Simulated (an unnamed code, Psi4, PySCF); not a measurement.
The cost of calculations on IBr

IBr (SMILES BrI) has 2 atoms, and is taken here as neutral and with spin multiplicity 1. A run at the full CI/STO-3G level (45 basis functions) took 0.75 s in the unnamed code, on 1 thread of an Arm Neoverse V1.

Neighbour distances: I–Br 2.46 Å. Single points, run with the unnamed code. Each run used 1 thread of an Arm Neoverse V1.

Method    Basis                     Energy (hartree)  Correlation energy (hartree)  Wall time  Notes
PBE       STO-3G (45 functions)     −9397.76915       –                             1.8 s
revPBE    STO-3G (45 functions)     −9398.24862       –                             1.9 s
r²SCAN    STO-3G (45 functions)     −9399.11818       –                             5.4 s
HF        STO-3G (45 functions)     −9395.36630       –                             0.61 s
HSE06     STO-3G (45 functions)     −9398.37412       –                             2.2 s
PBE0      STO-3G (45 functions)     −9398.34782       –                             1.9 s
ωB97M-V   STO-3G (45 functions)     −9399.06324       –                             20 s
B2PLYP    STO-3G (45 functions)     −9398.02033       –                             2.3 s      27 frozen orbitals
MP2       STO-3G (45 functions)     −9395.38036       −0.01406                      0.71 s     27 frozen orbitals
RPA@PBE   STO-3G (45 functions)     −9395.40604       −0.04271                      2.6 s      27 frozen orbitals
CCSD(T)   STO-3G (45 functions)     −9395.38685       −0.02055                      0.93 s     27 frozen orbitals
CCSD(T)   def2-TZVP (98 functions)  −2869.84607       −0.76396                      11 s       13 frozen orbitals; core potential
CCSDT     STO-3G (45 functions)     −9395.38685       −0.02055                      0.85 s     27 frozen orbitals
CCSDT(Q)  STO-3G (45 functions)     −9395.38685       −0.02055                      0.97 s     27 frozen orbitals
CCSDTQ    STO-3G (45 functions)     −9395.38685       −0.02055                      37 s       27 frozen orbitals
full CI   STO-3G (45 functions)     −9395.38685       –                             0.75 s     27 frozen orbitals

On like hardware and at like settings, ωB97M-V/STO-3G took about 10 times as long as revPBE/STO-3G, B2PLYP/STO-3G about 1.2 times and RPA@PBE/STO-3G about 1.4 times. No ratio to revPBE/STO-3G is drawn for some of the others, because of different settings or a very short run.

Neighbour distances at the start: I–Br 2.46 Å. Geometry optimisations, computed with the unnamed code. Settings: def2-TZVPP (98 functions); core potential.

Method     Energy (hartree)  Correlation energy (hartree)  Dipole (D)  Wall time  Hardware                    Notes
PBE-D4     −2871.47585       –                             0.69        5.3 s      2 threads, Arm Neoverse V1
r²SCAN-D4  −2871.96900       –                             0.70        11 s       2 threads, Arm Neoverse V1
B3LYP-D4   −2871.99731       –                             0.77        7.2 s      2 threads, Arm Neoverse V1
B2PLYP     −2871.31873       –                             –           23 s       2 threads, Arm Neoverse V1  13 frozen orbitals
MP2        −2869.84809       −0.76601                      –           33 s       1 thread, Arm Neoverse N1   13 frozen orbitals
CCSD(T)    −2869.84616       −0.76416                      –           2.0 min    4 threads, Arm Neoverse V1  13 frozen orbitals

No ratio to PBE-D4 is drawn for the higher levels, because of different hardware or settings or possibly different numbers of steps.

Neighbour distances: I–Br 2.46 Å. Single points, run with Psi4 1.11. Settings: def2-TZVP (98 functions); core potential.

Method      Energy (hartree)  Correlation energy (hartree)  HOMO–LUMO gap (eV)  Dipole (D)  Notes
PBE         −2871.47387       –                             2.08                0.66        also forces
M06-L       −2871.94669       –                             2.58                0.71        also forces
HF          −2869.08211       –                             10.11               0.85        also forces
PBE0        −2871.58535       –                             4.09                0.71        also forces
DSD-PBEP86  −2870.71488       –                             –                   –           13 frozen orbitals; density fitting for correlation
MP2         −2869.84807       −0.76596                      –                   –           13 frozen orbitals
MP3         −2869.81654       −0.73443                      –                   –           13 frozen orbitals
CCSD(T)     −2869.84607       −0.76396                      –                   –           13 frozen orbitals

MP2 gives 100 % of the correlation energy of CCSD(T).

Another geometry was used too. Neighbour distances: I–Br 2.49 Å. Single points, computed with PySCF 2.14.0 (with in-house routines). Settings: def2-TZVP (98 functions); density fitting; core potential. Each one ran with 1 thread of an Arm Neoverse N1.

Method         Energy (hartree)  HOMO–LUMO gap (eV)  Dipole (D)
PBE-D3(BJ)     −2871.47562       1.97                0.69
r²SCAN-D3(BJ)  −2871.96889       2.30                0.72
HF             −2869.08184       10.00               0.90
B3LYP-D3(BJ)   −2871.99777       3.52                0.76

No ratio to PBE-D3(BJ) is drawn for r²SCAN-D3(BJ) or B3LYP-D3(BJ), because of different settings or a very short run.

The full CI/STO-3G run was launched with:
    dft run in.yaml --threads 1 --pin off --max-ram 3480MiB --events-out events.jsonl --progress --plain --runs-dir runs

Each time is the wall time of a single run on a shared host, where other jobs can slow it. The unnamed code was a development build of December 2026, and later builds may differ in speed. Unless noted, its times include a search for a lower state from other starts. The results hold for the settings shown, and need not be converged.
